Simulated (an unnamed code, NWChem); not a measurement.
# How long does CCSD(T) take for CH6ClGaSi?

CH6ClGaSi (SMILES [SiH3][CH2][GaH][Cl]) has 10 atoms, and is taken here as neutral and with spin multiplicity 1. A run at the CCSD(T)/def2-TZVPP level (247 basis functions) needed 3.8 min in the unnamed code, on 2 threads of an Intel Xeon Platinum 8581C (Emerald Rapids).

Neighbour distances include: Ga–Cl 2.16 Å, Ga–C 1.95 Å, Si–C 1.87 Å, Ga–H 1.56 Å. Single points, computed with the unnamed code. Each run used 2 threads of an Intel Xeon Platinum 8581C (Emerald Rapids).

| Method | Basis | Energy (hartree) | Correlation energy (hartree) | HOMO–LUMO gap (eV) | Dipole (D) | Wall time | Notes |
| --- | --- | --- | --- | --- | --- | --- | --- |
| LDA | def2-TZVPP (247 functions) | −2710.26312 | – | 4.42 | – | 1.6 s |  |
| BLYP-D4 | def2-TZVPP (247 functions) | −2716.40150 | – | 4.52 | – | 2.3 s |  |
| B97M-V | def2-TZVPP (247 functions) | −2715.79647 | – | 5.04 | – | 8.0 s |  |
| r²SCAN-D4 | def2-TZVPP (247 functions) | −2716.26356 | – | 5.14 | 2.38 | 4.8 s | also forces |
| HSE06-D4 | def2-TZVPP (247 functions) | −2715.76418 | – | 5.87 | – | 4.5 s |  |
| PBE0-D4 | def2-TZVPP (247 functions) | −2715.78246 | – | 6.63 | – | 4.2 s |  |
| r²SCAN0-D4 | def2-TZVPP (247 functions) | −2716.22955 | – | 6.97 | – | 6.0 s |  |
| PBE-QIDH | def2-TZVPP (247 functions) | −2715.26780 | – | – | – | 7.0 s | 20 frozen orbitals |
| MP2 | def2-QZVPP (466 functions) | −2714.21599 | −1.00842 | – | – | 30 s | 20 frozen orbitals |
| RPA@PBE | def2-TZVPP (247 functions) | −2714.30132 | −1.22620 | – | – | 5.5 s | 20 frozen orbitals |
| CCSD(T) | def2-TZVPP (247 functions) | −2713.94274 | −0.79909 | – | – | 3.8 min | 20 frozen orbitals |

On like hardware and at like settings, PBE-QIDH/def2-TZVPP took about 4.5 times as long as LDA/def2-TZVPP, RPA@PBE/def2-TZVPP about 3.6 times and CCSD(T)/def2-TZVPP about 150 times. No ratio to LDA/def2-TZVPP is drawn for r²SCAN-D4/def2-TZVPP or MP2/def2-QZVPP, since the runs differ in settings.

Neighbour distances include: Ga–Cl 2.16 Å, Ga–C 1.95 Å, Si–C 1.87 Å, Ga–H 1.56 Å. Single points with forces, run with NWChem 7.3.0. Each run used 1 thread of an AMD EPYC 9R45 (Zen 5).

| Method | Basis | Energy (hartree) | Dipole (D) |
| --- | --- | --- | --- |
| SVWN5 | def2-SVP (112 functions) | −2709.72529 | 2.10 |
| B3LYP | 6-31G* (94 functions) | −2716.07859 | 2.56 |

The CCSD(T)/def2-TZVPP run was launched with `dft run in.yaml --threads 2 --pin off --events-out ev --progress --plain --max-ram 4352MiB`.

Each time is the wall time of a single run on a host shared with other jobs, which makes it rough. The times of the unnamed code are those of a development build of December 2026. Unless noted, its times include a search for a lower state from other starts. The results hold for the settings shown, and need not be converged.
